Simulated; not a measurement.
# Timings for NaSiNH3Br: r²SCAN and PBE0

NaSiNH3Br has 7 atoms, and is taken here as neutral and with spin multiplicity 3, which need not be its ground state. A run at the PBE0/def2-TZVPD level (199 basis functions) finished in 48 s, on 1 thread of an Arm Neoverse V1.

Neighbour distances include: Si–Br 2.35 Å, Na–Br 2.83 Å, Na–Si 3.09 Å, Si–N 1.67 Å. Single point, computed with an electronic-structure code. Settings: def2-TZVPD (199 functions); unrestricted. PBE0 took 48 s on 1 thread of an Arm Neoverse V1. Result: energy −3081.89919 hartree.

Another geometry was used too. Neighbour distances include: Si–Br 2.36 Å, Na–Br 2.68 Å, Na–Si 3.07 Å, Si–N 1.66 Å. Single point, run with an electronic-structure code. Settings: def2-SVP (94 functions); unrestricted; no search from other starts. r²SCAN-D4 took 8.7 s on 1 thread of an Arm Neoverse V1. Result: energy −3081.84473 hartree.

The PBE0/def2-TZVPD run was launched with `dft run input.yaml --threads 1 --pin off --max-ram 2610MiB --events-out events.jsonl --progress --plain --runs-dir runs`.

Times are wall-clock times, each measured once on a shared host, where other jobs can slow it. The times of the program are those of a development build of December 2026. Unless noted, its times include a search for a lower state from other starts. Results belong to these settings; their convergence is not shown here.
